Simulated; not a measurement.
# C15H12N2Se3 at 3 levels of theory: results, times and hardware

C15H12N2Se3 has 32 atoms, and is taken here with a charge of +1 and with spin multiplicity 2. A run at the PBE-QIDH/def2-TZVP level (743 basis functions) took 31 s, on one NVIDIA H100 GPU and 2 threads of an AMD EPYC 7R13 (Zen 3), building on an earlier run. Every run below took under a minute.

Neighbour distances: C–Se 1.89 to 1.90 Å, C–N 1.17 to 1.45 Å, C–C 1.39 to 1.43 Å, C–H 1.09 to 1.11 Å. Single points, run with an electronic-structure code. Settings: def2-TZVP (743 functions); unrestricted; no search from other starts; density fitting. Each one ran with one NVIDIA H100 GPU and 2 threads of an AMD EPYC 7R13 (Zen 3).

| Method | Energy (hartree) | Wall time | Notes |
| --- | --- | --- | --- |
| PBE-D4 | −7891.07432 | 13 s | started from an earlier run |
| PBE0-D4 | −7891.32151 | 23 s |  |
| PBE-QIDH | −7890.18597 | 31 s | 44 frozen orbitals; started from an earlier run |

No ratio to PBE-D4 is drawn for PBE0-D4 or PBE-QIDH, because of different settings or a start from an earlier run. ⟨S²⟩ of the unrestricted determinant reaches 1.22, against 0.75 for a pure spin state. A busy host probably lengthened the runs of PBE-D4 and PBE0-D4.

The PBE-QIDH run was launched with `dft run in.yaml --threads 2 --pin off --events-out ev --progress --plain --max-ram 32768MiB --backend cuda --devices 0, --max-vram 18GiB`.

Times are wall-clock times, each measured once on a host shared with other jobs, which makes it rough. Other jobs may have used the GPU too. The program was a development build of December 2026, and later builds may differ in speed. The results hold for the settings shown, and need not be converged.
